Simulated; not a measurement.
# The cost of calculations on Sn6

Sn6 has 6 atoms, and is taken here as neutral and with spin multiplicity 3, which need not be its ground state. A run at the B3LYP-D4/def2-TZVPD level (336 basis functions) took 3.2 min, on 4 threads of an Arm Neoverse V1, building on an earlier run. Every run below took under five minutes.

Neighbour distances: Sn–Sn 2.97 to 3.17 Å. Single points, run with an electronic-structure code. Settings: def2-TZVPD (336 functions); unrestricted; no search from other starts; core potential. Each one ran with 4 threads of an Arm Neoverse V1.
- PBE-D4 (started from an earlier run): 50 s; energy −1286.07491 hartree
- B3LYP-D4 (started from an earlier run): 3.2 min; energy −1286.48860 hartree
- PBE0-D4: 1.8 min; energy −1286.10126 hartree

No ratio to PBE-D4 is drawn for B3LYP-D4 or PBE0-D4, because of different settings or a start from an earlier run.

The B3LYP-D4 run was launched with `dft run in.yaml --threads 4 --pin off --events-out ev --progress --plain --max-ram 6963MiB`.

Times are wall-clock times, each measured once on a host shared with other jobs, which makes it rough. The times of the program are those of a development build of December 2026. The results hold for the settings shown, and need not be converged.
